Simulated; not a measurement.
# How long does CCSD(T) take for C2H3OS?

C2H3OS has 7 atoms, and is taken here with a charge of −1 and with spin multiplicity 1. A run at the CCSD(T)/def2-TZVPPD level (216 basis functions) finished in 79 s, on 2 threads of an Arm Neoverse V2. Every run below took under five minutes.

Neighbour distances: C–O 1.17 Å, C–C 1.30 Å, S–H 1.35 Å, C–H 1.08 to 1.13 Å. No bond of normal length joins C2H2O and HS, which come within 2.22 Å. Single points, computed with an electronic-structure code. Settings: def2-TZVPPD (216 functions). Each one ran with 2 threads of an Arm Neoverse V2.

| Method | Energy (hartree) | Correlation energy (hartree) | HOMO–LUMO gap (eV) | Wall time | Notes |
| --- | --- | --- | --- | --- | --- |
| PBE-D4 | −551.18212 | – | – | 2.5 s |  |
| r²SCAN-D4 | −551.41314 | – | – | 4.5 s |  |
| B3LYP-D4 | −551.55530 | – | – | 3.7 s |  |
| PBE0-D4 | −551.20729 | – | 3.98 | 2.7 s |  |
| ωB97M-V | −551.44049 | – | – | 9.0 s |  |
| CCSD(T) | −550.74503 | −0.80810 | – | 79 s | 8 frozen orbitals |

On like hardware and at like settings, r²SCAN-D4 took about 1.8 times as long as PBE-D4, ωB97M-V about 3.6 times and CCSD(T) about 31 times.

The CCSD(T) run was launched with `dft run in.yaml --threads 2 --pin off --events-out ev --progress --plain --max-ram 4352MiB`.

Each time is the wall time of a single run on a shared host, where other jobs can slow it. The program was a development build of December 2026, and later builds may differ in speed. Unless noted, its times include a search for a lower state from other starts. Results belong to these settings; their convergence is not shown here.
